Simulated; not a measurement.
Timings for InSiNH4ClF: PBE0, CCSD(T) and more

InSiNH4ClF (SMILES F[SiH](Cl)[NH][InH2]) has 9 atoms, and is taken here as neutral and with spin multiplicity 1. A run at the CCSD(T)/def2-SVP level (110 basis functions) finished in 21 s, on 2 threads of an Intel Xeon Platinum 8375C (Ice Lake). Every run below took under a minute.

Neighbour distances include: In–N 2.08 Å, Si–Cl 2.08 Å, Si–F 1.63 Å, Si–N 1.70 Å. Single points, run with an electronic-structure code. Settings: core potential. Hardware for each run: 2 threads of an Intel Xeon Platinum 8375C (Ice Lake).

Method   Basis                       Energy (hartree)  Correlation energy (hartree)  HOMO–LUMO gap (eV)  Dipole (D)  Wall time  Notes
PBE0     def2-TZVPD (258 functions)  −1096.63323       –                             6.22                3.06        18 s       also forces
MP2      def2-TZVPP (252 functions)  −1095.16685       −1.05984                      –                   –           12 s       16 frozen orbitals
CCSD(T)  def2-SVP (110 functions)    −1094.36371       −0.73100                      –                   –           21 s       16 frozen orbitals

No ratio to PBE0/def2-TZVPD is drawn for MP2/def2-TZVPP or CCSD(T)/def2-SVP, since the runs differ in settings.

The CCSD(T)/def2-SVP run was launched with:
    dft run input.yaml --threads 2 --pin off --max-ram 4350MiB --events-out events.jsonl --progress --plain --runs-dir runs

Times are wall-clock times, each measured once on a shared host, where other jobs can slow it. The times of the program are those of a development build of December 2026. Unless noted, its times include a search for a lower state from other starts. Results belong to these settings; their convergence is not shown here.
